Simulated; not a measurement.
# Timings for Ta3Te6: PBE, RPA@PBE and more

Ta3Te6 has 9 atoms, and is taken here with a charge of +1 and with spin multiplicity 1. A run at the RPA@PBE/def2-SVP level (252 basis functions) finished in 53 s, on 4 threads of an Arm Neoverse V1, building on an earlier run. Every run below took under five minutes.

Neighbour distances: Ta–Ta 2.56 to 3.03 Å, Ta–Te 2.66 to 2.92 Å, Te–Te 2.71 Å. Single points, computed with an electronic-structure code. Settings: no search from other starts; core potential; started from an earlier run. Hardware for each run: 4 threads of an Arm Neoverse V1.

| Method | Basis | Energy (hartree) | Correlation energy (hartree) | HOMO–LUMO gap (eV) | Wall time | Notes |
| --- | --- | --- | --- | --- | --- | --- |
| PBE-D4 | def2-SVP (252 functions) | −1779.43118 | – | 0.65 | 14 s |  |
| r²SCAN-D4 | def2-TZVP (420 functions) | −1780.15276 | – | 0.76 | 47 s |  |
| HF | def2-TZVP (420 functions) | −1771.27130 | – | 5.55 | 77 s |  |
| PBE0-D4 | def2-SVP (252 functions) | −1779.36269 | – | 1.76 | 30 s |  |
| MP2 | def2-SVP (252 functions) | −1772.93628 | −1.80201 | – | 43 s | 24 frozen orbitals |
| RPA@PBE | def2-SVP (252 functions) | −1773.34604 | −2.35520 | – | 53 s | 24 frozen orbitals |

No ratio to PBE-D4/def2-SVP is drawn for the higher levels, because of different settings or a start from an earlier run.

The RPA@PBE/def2-SVP run was launched with `dft run in.yaml --threads 4 --pin off --events-out ev --progress --plain --max-ram 6963MiB`.

Times are wall-clock times, each measured once on a shared host, where other jobs can slow it. The times of the program are those of a development build of December 2026. The results hold for the settings shown, and need not be converged.
